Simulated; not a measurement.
# Timings for C4H8: PBE, CCSD(T) and more

C4H8 (SMILES C=CC=C.[H][H]) has 12 atoms, and is taken here as neutral and with spin multiplicity 1. A run at the CCSD(T)/def2-TZVPPD level (284 basis functions) needed 2.2 min, on 4 threads of an Intel Xeon 6975P-C (Granite Rapids). Every run below took under five minutes.

Neighbour distances: C–C 1.33 to 1.45 Å, C–H 1.08 to 1.09 Å, H–H 0.75 Å. No bond of normal length joins H2 and C4H6, which come within 3.10 Å. Single points, run with an electronic-structure code. Hardware for each run: 4 threads of an Intel Xeon 6975P-C (Granite Rapids).

| Method | Basis | Energy (hartree) | Correlation energy (hartree) | Wall time | Notes |
| --- | --- | --- | --- | --- | --- |
| BLYP-D4 | def2-TZVPPD (284 functions) | −157.15944 | – | 1.1 s |  |
| PBE-D4 | def2-TZVPPD (284 functions) | −157.00473 | – | 1.4 s |  |
| B97M-V | def2-TZVPPD (284 functions) | −157.22886 | – | 3.2 s |  |
| r²SCAN-D4 | def2-TZVPPD (284 functions) | −157.12208 | – | 2.1 s |  |
| HF | STO-3G (28 functions) | −154.13431 | – | 0.10 s |  |
| B3LYP-D4 | def2-TZVPPD (284 functions) | −157.25071 | – | 1.3 s |  |
| HSE06-D4 | def2-TZVPPD (284 functions) | −157.01497 | – | 1.4 s |  |
| ωB97M-V | def2-TZVPPD (284 functions) | −157.12761 | – | 3.3 s |  |
| B2PLYP | def2-TZVPPD (284 functions) | −157.07368 | – | 3.2 s | 4 frozen orbitals |
| MP2 | def2-QZVPPD (516 functions) | −156.84668 | −0.72416 | 17 s | 4 frozen orbitals |
| CCSD(T) | def2-TZVPPD (284 functions) | −156.87448 | −0.75925 | 2.2 min | 4 frozen orbitals |

On like hardware and at like settings, ωB97M-V/def2-TZVPPD took about 2.4 times as long as PBE-D4/def2-TZVPPD, B2PLYP/def2-TZVPPD about 2.4 times and CCSD(T)/def2-TZVPPD about 100 times. No ratio to PBE-D4/def2-TZVPPD is drawn for MP2/def2-QZVPPD, since the runs differ in settings.

The CCSD(T)/def2-TZVPPD run was launched with `dft run in.yaml --threads 4 --pin off --events-out ev --progress --plain --max-ram 9574MiB`.

Each time is the wall time of a single run on a host shared with other jobs, which makes it rough. The program was a development build of December 2026, and later builds may differ in speed. Unless noted, its times include a search for a lower state from other starts. The results hold for the settings shown, and need not be converged.
